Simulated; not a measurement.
# What PBE and PBE0 cost for Cd2H2F2

Cd2H2F2 has 6 atoms, and is taken here as neutral and with spin multiplicity 3, which need not be its ground state. A run at the PBE0-D4/def2-TZVP level (154 basis functions) needed 6.5 s, on 4 threads of an Arm Neoverse V1.

Neighbour distances: Cd–Cd 3.38 Å, Cd–F 2.13 Å, Cd–H 1.66 Å. Single points, computed with an electronic-structure code. Settings: def2-TZVP (154 functions); unrestricted; no search from other starts; core potential. Each run used 4 threads of an Arm Neoverse V1.
- PBE-D4 (started from an earlier run): 4.6 s; energy −536.19186 hartree
- r²SCAN-D4 (started from an earlier run): 12 s; energy −536.40408 hartree
- PBE0-D4: 6.5 s; energy −536.15125 hartree

No ratio to PBE-D4 is drawn for r²SCAN-D4 or PBE0-D4, because of different settings or a start from an earlier run.

The PBE0-D4 run was launched with `dft run in.yaml --threads 4 --pin off --events-out ev --progress --plain --max-ram 3916MiB`.

Each time is the wall time of a single run on a shared host, where other jobs can slow it. The program was a development build of December 2026, and later builds may differ in speed. Results belong to these settings; their convergence is not shown here.
